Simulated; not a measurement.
# What PBE and PBE0 cost for CoN2H4

CoN2H4 has 7 atoms, and is taken here with a charge of −1 and with spin multiplicity 3, which need not be its ground state. A run at the PBE0-D4/def2-TZVPD level (158 basis functions) finished in 13 s, on 2 threads of an Intel Xeon 6975P-C (Granite Rapids), building on an earlier run. Every run below took under a minute.

Neighbour distances: Co–N 1.82 Å, N–H 1.01 Å. Single points, run with an electronic-structure code. Settings: def2-TZVPD (158 functions); unrestricted; no search from other starts; started from an earlier run. Hardware for each run: 2 threads of an Intel Xeon 6975P-C (Granite Rapids).

| Method | Energy (hartree) | Wall time |
| --- | --- | --- |
| PBE-D4 | −1494.43121 | 4.5 s |
| r²SCAN-D4 | −1494.71420 | 10 s |
| PBE0-D4 | −1494.42094 | 13 s |

No ratio to PBE-D4 is drawn for r²SCAN-D4 or PBE0-D4, because of a start from an earlier run. The highest filled level lies above zero in at least one run, where the extra charge is then held only by the finite basis.

The PBE0-D4 run was launched with `dft run in.yaml --threads 2 --pin off --events-out ev --progress --plain --max-ram 4352MiB`.

Times are wall-clock times, each measured once on a shared host, where other jobs can slow it. The program was a development build of December 2026, and later builds may differ in speed. Results belong to these settings; their convergence is not shown here.
